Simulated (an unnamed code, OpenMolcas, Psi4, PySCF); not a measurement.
# How long does CCSD(T) take for C2H6B?

C2H6B has 9 atoms, and is taken here with a charge of −1 and with spin multiplicity 1. A run at the CCSD(T)/def2-SVPD level (108 basis functions) needed 12 min in OpenMolcas, on 1 thread of an Intel Xeon 6975P-C (Granite Rapids).

Neighbour distances: C–C 1.52 Å, B–C 1.54 Å, C–H 1.09 to 1.10 Å, B–H 1.20 Å. Single points, computed with OpenMolcas 26.06. Settings: def2-SVPD (108 functions). Hardware for each run: 1 thread of an Intel Xeon 6975P-C (Granite Rapids).

| Method | Energy (hartree) | Correlation energy (hartree) | HOMO–LUMO gap (eV) | Wall time | Notes |
| --- | --- | --- | --- | --- | --- |
| PBE | −104.32863 | – | 0.83 | 71 s |  |
| SVWN5 | −103.43565 | – | 0.68 | 45 s |  |
| TPSS | −104.51604 | – | 1.06 | 86 s |  |
| r²SCAN | −104.41174 | – | 1.22 | 72 s |  |
| HF | −103.70298 | – | 6.40 | 14 s |  |
| B3LYP | −104.50319 | – | 2.29 | 50 s |  |
| BHLYP | −104.41780 | – | 4.02 | 47 s |  |
| PBE0 | −104.34995 | – | 2.58 | 47 s |  |
| B2PLYP | −104.35806 | – | – | 53 s | 3 frozen orbitals |
| MP2 | −104.10972 | −0.40674 | – | 16 s | 3 frozen orbitals |
| CCSD(T) | −104.17345 | −0.47047 | – | 12 min | 3 frozen orbitals; Cholesky decomposition |

At the same numerical settings on the same kind of machine, PBE0 took about 0.67 times as long as PBE, B2PLYP about 0.75 times and MP2 about 0.23 times. A ratio under one can come from fewer iterations or a quieter host. No ratio to PBE is drawn for CCSD(T), since the runs differ in settings. The highest filled level lies above zero in at least one run, where the extra charge is then held only by the finite basis.

The geometry is the same as above. Single points, run with Psi4 1.11. Settings: def2-SVPD (108 functions). Each one ran with 1 thread of an Intel Xeon 6975P-C (Granite Rapids).

| Method | Energy (hartree) | Correlation energy (hartree) | HOMO–LUMO gap (eV) | Notes |
| --- | --- | --- | --- | --- |
| TPSSh | −104.50617 | – | 1.74 |  |
| DSD-PBEP86 | −104.23756 | – | – | 3 frozen orbitals |
| MP3 | −104.15039 | −0.44741 | – | 3 frozen orbitals |

The highest filled level lies above zero in at least one run, where the extra charge is then held only by the finite basis.

The geometry is the same as above. Single points, computed with PySCF 2.14.0. Settings: def2-SVPD (108 functions). Each run used 1 thread of an Arm Neoverse V2.

| Method | Energy (hartree) | HOMO–LUMO gap (eV) | Notes |
| --- | --- | --- | --- |
| BLYP | −104.42139 | 0.92 |  |
| r²SCAN | −104.41174 | 1.22 |  |
| PBE0 | −104.34995 | 2.58 |  |
| B2PLYP | −104.35806 | – | 3 frozen orbitals |

The highest filled level lies above zero in at least one run, where the extra charge is then held only by the finite basis.

The geometry is the same as above. Single points, run with the unnamed code. Settings: def2-SVPD (108 functions). Each one ran with 1 thread of an Intel Xeon Platinum 8259CL (Cascade Lake).

| Method | Energy (hartree) | Correlation energy (hartree) | HOMO–LUMO gap (eV) | Notes |
| --- | --- | --- | --- | --- |
| PBE | −104.32863 | – | 0.83 |  |
| r²SCAN | −104.41174 | – | 1.22 |  |
| HF | −103.70298 | – | 6.40 |  |
| B3LYP | −104.50320 | – | 2.29 |  |
| B2PLYP | −104.35806 | – | – | 3 frozen orbitals |
| MP2 | −104.10972 | −0.40674 | – | 3 frozen orbitals |
| CCSD(T) | −104.17345 | −0.47047 | – | 3 frozen orbitals |

The highest filled level lies above zero in at least one run, where the extra charge is then held only by the finite basis. MP2 gives 86 % of the correlation energy of CCSD(T).

The CCSD(T) (OpenMolcas) run was launched with `pymolcas test.inp > test.log`.

Each time is the wall time of a single run on a shared host, where other jobs can slow it. Results belong to these settings; their convergence is not shown here.
